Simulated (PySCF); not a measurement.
# The cost of calculations on C7H13N

C7H13N (SMILES CC=CC=CN(C)C) has 21 atoms, and is taken here as neutral and with spin multiplicity 1. An NMR calculation at the PBE0/6-31G* level (138 basis functions) finished in 27 s in PySCF, on 1 thread of an Arm Neoverse V1. Every run below took under a minute.

Neighbour distances: C–N 1.37 to 1.44 Å, C–C 1.34 to 1.49 Å, C–H 1.08 to 1.10 Å. NMR calculations, computed with PySCF 2.14.0 (with in-house routines). Settings: density fitting. Each run used 1 thread of an Arm Neoverse V1.

| Method | Basis | Mean C shielding (ppm) | Mean H shielding (ppm) | HOMO–LUMO gap (eV) | Wall time | Notes |
| --- | --- | --- | --- | --- | --- | --- |
| CAM-B3LYP | def2-SVP (177 functions) | 114.2 | 28.50 | 7.45 | 31 s |  |
| PBE0 | 6-31G* (138 functions) | 117.7 | 29.00 | 5.25 | 27 s | also field gradients and fields on a grid |

No ratio is drawn from the two times, since the runs differ in settings.

Each time is the wall time of a single run on a shared host, where other jobs can slow it. Results belong to these settings; their convergence is not shown here.
